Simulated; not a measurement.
# Timings for CdAl2S4: PBEsol and r²SCAN

The system is a crystal of composition CdAl2S4. A relaxation of cell and atoms at the r²SCAN+rVV10 level (7 atoms, 4×6×4 k mesh) took 2.4 min, on 2 threads of an AMD EPYC 7R13 (Zen 3). Every run below took under five minutes.

Starting cell: 7 atoms, space group Pm, edges of 6.211, 3.676 and 6.823 Å, angles of 90°, 91.2° and 90°, 22.25 Å³ per atom. Relaxation of cell and atoms, computed with an electronic-structure code. Further output: fields on a grid. Settings: plane waves to 500 eV with PAW; a 4×6×4 k mesh; no spin polarisation. r²SCAN+rVV10 took 2.4 min on 2 threads of an AMD EPYC 7R13 (Zen 3). Result: relaxed volume 22.39 Å³/atom, gap 1.91 eV.

Starting cell: 14 atoms, space group P1, edges of 6.188, 7.402 and 6.818 Å, angles of 90.4°, 91.6° and 90.4°, 22.30 Å³ per atom. Relaxation of cell and atoms, computed with an electronic-structure code. Settings: plane waves to 420 eV with PAW; a 4×2×4 k mesh; no spin polarisation. PBEsol took 24 s on one NVIDIA H100 GPU and 2 threads of an AMD EPYC 7R13 (Zen 3). Result: relaxed volume 22.28 Å³/atom, gap 1.41 eV.

The r²SCAN+rVV10 run was launched with `dft run input.yaml --threads 2 --pin off --max-ram 29491MiB --backend cpu --events-out ev --progress --plain --runs-dir out`.

Each time is the wall time of a single run on a host shared with other jobs, which makes it rough. Other jobs may have used the GPU too. The times of the program are those of a development build of December 2026. Gaps are read on the k mesh, which can miss the band edges. The results hold for the settings shown, and need not be converged.
